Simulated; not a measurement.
# The cost of calculations on CH5AlGeO

CH5AlGeO (SMILES [CH2]1[O][AlH][GeH2]1) has 9 atoms, and is taken here as neutral and with spin multiplicity 1. A run at the CCSD(T)/def2-TZVPP level (222 basis functions) needed 90 s, on 4 threads of an Arm Neoverse V1.

Neighbour distances include: Al–Ge 2.44 Å, Ge–C 2.02 Å, Al–O 1.72 Å, C–O 1.43 Å. Single points, run with an electronic-structure code. Each run used 4 threads of an Arm Neoverse V1.

| Method | Basis | Energy (hartree) | Correlation energy (hartree) | HOMO–LUMO gap (eV) | Dipole (D) | Wall time | Notes |
| --- | --- | --- | --- | --- | --- | --- | --- |
| PBE-D4 | def2-TZVPP (222 functions) | −2435.25209 | – | 3.79 | 0.81 | 2.3 s | also forces |
| r²SCAN-D4 | def2-TZVPP (222 functions) | −2435.73820 | – | 4.22 | 0.85 | 4.4 s | also forces |
| PBE0-D4 | def2-TZVPP (222 functions) | −2435.33280 | – | 5.56 | – | 2.8 s |  |
| ωB97M-V | def2-TZVPP (222 functions) | −2435.65223 | – | 9.21 | 1.09 | 11 s | also forces |
| ωB97X-V | def2-TZVPP (222 functions) | −2435.56636 | – | 9.65 | – | 7.5 s |  |
| B2PLYP | def2-TZVPP (222 functions) | −2435.26127 | – | – | – | 4.7 s | 16 frozen orbitals |
| MP2 | def2-QZVPP (423 functions) | −2434.07922 | −1.04009 | – | – | 18 s | 16 frozen orbitals |
| CCSD(T) | def2-TZVPP (222 functions) | −2433.78318 | −0.79840 | – | – | 90 s | 16 frozen orbitals |

With matching settings and hardware, r²SCAN-D4/def2-TZVPP took about 1.9 times as long as PBE-D4/def2-TZVPP, and ωB97M-V/def2-TZVPP about 4.7 times. No ratio to PBE-D4/def2-TZVPP is drawn for the other higher levels, since the runs differ in settings.

The CCSD(T)/def2-TZVPP run was launched with `dft run in.yaml --threads 4 --pin off --events-out ev --progress --plain --max-ram 10444MiB`.

Each time is the wall time of a single run on a host shared with other jobs, which makes it rough. The times of the program are those of a development build of December 2026. Unless noted, its times include a search for a lower state from other starts. Results belong to these settings; their convergence is not shown here.
